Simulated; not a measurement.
# CH3ClCrO2 at 11 levels of theory: results, times and hardware

CH3ClCrO2 (SMILES [CH3][Cr](=[O])(=[O])[Cl]) has 8 atoms, and is taken here as neutral and with spin multiplicity 1. A run at the CCSD(T)/def2-TZVPP level (241 basis functions) finished in 7.0 min, on 4 threads of an Arm Neoverse V2.

Neighbour distances: Cr–Cl 2.11 Å, Cr–O 1.54 Å, Cr–C 1.97 Å, C–H 1.09 Å. Single points, run with an electronic-structure code. Each one ran with 4 threads of an Arm Neoverse V2.

| Method | Basis | Energy (hartree) | Correlation energy (hartree) | HOMO–LUMO gap (eV) | Dipole (D) | Wall time | Notes |
| --- | --- | --- | --- | --- | --- | --- | --- |
| LDA | def2-TZVPP (241 functions) | −1690.10133 | – | 2.68 | – | 1.8 s |  |
| revPBE-D4 | def2-TZVPP (241 functions) | −1695.03310 | – | 2.77 | – | 3.1 s |  |
| B97M-V | def2-TZVPP (241 functions) | −1694.79552 | – | 3.22 | – | 11 s |  |
| r²SCAN-D4 | def2-TZVPP (241 functions) | −1695.08518 | – | 3.08 | 2.22 | 6.5 s | also forces |
| CAM-B3LYP-D4 | def2-TZVPP (241 functions) | −1695.16059 | – | 7.66 | – | 4.7 s |  |
| HSE06-D4 | def2-TZVPP (241 functions) | −1694.57648 | – | 4.38 | – | 4.4 s |  |
| PBE0-D4 | def2-TZVPP (241 functions) | −1694.60034 | – | 5.17 | – | 4.1 s |  |
| B2PLYP | def2-TZVPP (241 functions) | −1694.82769 | – | – | – | 14 s | 13 frozen orbitals |
| MP2 | def2-QZVPP (424 functions) | −1693.91501 | −1.86205 | – | – | 78 s | 13 frozen orbitals |
| RPA@PBE | def2-TZVPP (241 functions) | −1694.25334 | −2.35808 | – | – | 8.5 s | 13 frozen orbitals |
| CCSD(T) | def2-TZVPP (241 functions) | −1693.69757 | −1.68750 | – | – | 7.0 min | 13 frozen orbitals |

At the same numerical settings on the same kind of machine, B2PLYP/def2-TZVPP took about 7.7 times as long as LDA/def2-TZVPP, RPA@PBE/def2-TZVPP about 4.9 times and CCSD(T)/def2-TZVPP about 240 times. No ratio to LDA/def2-TZVPP is drawn for r²SCAN-D4/def2-TZVPP or MP2/def2-QZVPP, since the runs differ in settings.

The CCSD(T)/def2-TZVPP run was launched with `dft run in.yaml --threads 4 --pin off --events-out ev --progress --plain --max-ram 10444MiB`.

Each time is the wall time of a single run on a shared host, where other jobs can slow it. The times of the program are those of a development build of December 2026. Unless noted, its times include a search for a lower state from other starts. Results belong to these settings; their convergence is not shown here.
